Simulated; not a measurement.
# CF4Si at 4 levels of theory: results, times and hardware

CF4Si (SMILES F[C+]=[Si-](F)(F)F) has 6 atoms, and is taken here as neutral and with spin multiplicity 1. A run at the MP2/def2-TZVPP level (197 basis functions) needed 17 s, on 1 thread of an AMD EPYC (Zen 3).

Neighbour distances: Si–F 1.59 to 1.60 Å, Si–C 1.96 Å, C–F 1.31 Å. Single points, computed with an electronic-structure code. Each run used 1 thread of an AMD EPYC (Zen 3).
- PBE0 (def2-TZVPD, 240 functions; also forces): 33 s; energy −726.69217 hartree, HOMO–LUMO gap 3.45 eV, dipole 0.90 D
- MP2 (def2-TZVPP, 197 functions; 10 frozen orbitals): 17 s; energy −726.07192 hartree, correlation energy −1.22724 hartree
- CCSD(T) (def2-SVP, 88 functions; 10 frozen orbitals): 24 s; energy −725.12858 hartree, correlation energy −0.96764 hartree

No ratio to PBE0/def2-TZVPD is drawn for MP2/def2-TZVPP or CCSD(T)/def2-SVP, since the runs differ in settings.

Another geometry was used too. Neighbour distances: Si–F 1.58 to 1.59 Å, Si–C 1.88 Å, C–F 1.30 Å. Single point, run with an electronic-structure code. Settings: def2-SVP (88 functions); no search from other starts. r²SCAN-D4 took 4.2 s on 1 thread of an AMD EPYC (Zen 3). Result: energy −726.35409 hartree, HOMO–LUMO gap 1.03 eV.

The MP2/def2-TZVPP run was launched with `dft run input.yaml --threads 1 --pin off --max-ram 2610MiB --events-out events.jsonl --progress --plain --runs-dir runs`.

Times are wall-clock times, each measured once on a shared host, where other jobs can slow it. The program was a development build of December 2026, and later builds may differ in speed. Unless noted, its times include a search for a lower state from other starts. The results hold for the settings shown, and need not be converged.
